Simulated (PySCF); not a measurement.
Timings for C3H9Nd: BP86, TPSSh and more

C3H9Nd has 13 atoms, and is taken here as neutral and with spin multiplicity 1. A run at the TPSSh level (120 basis functions) needed 12 s in PySCF, on 2 threads of an Arm Neoverse V2, building on an earlier run. Every run below took under a minute.

Neighbour distances: Nd–C 2.42 Å, C–H 1.11 to 1.12 Å. Single points with forces, run with PySCF 2.14.0. Settings: Nd lcecp-1-SVP with ECP49, C def2-SVP, H def2-SVP (120 functions); density fitting; 3 f electrons in the core, outside the multiplicity; started from an earlier run. Hardware for each run: 2 threads of an Arm Neoverse V2.

Method  Energy (hartree)  HOMO–LUMO gap (eV)  Dipole (D)  Wall time
BP86    −153.58742        2.93                4.38        7.4 s
M06-L   −153.50497        3.72                5.25        12 s
HF      −152.17941        9.10                6.15        3.1 s
TPSSh   −153.54202        3.73                4.92        12 s

No ratio to BP86 is drawn for M06-L or TPSSh, because of a start from an earlier run.

The TPSSh run was launched with:
    OMP_NUM_THREADS=2 python run.py

Each time is the wall time of a single run on a shared host, where other jobs can slow it. Results belong to these settings; their convergence is not shown here.
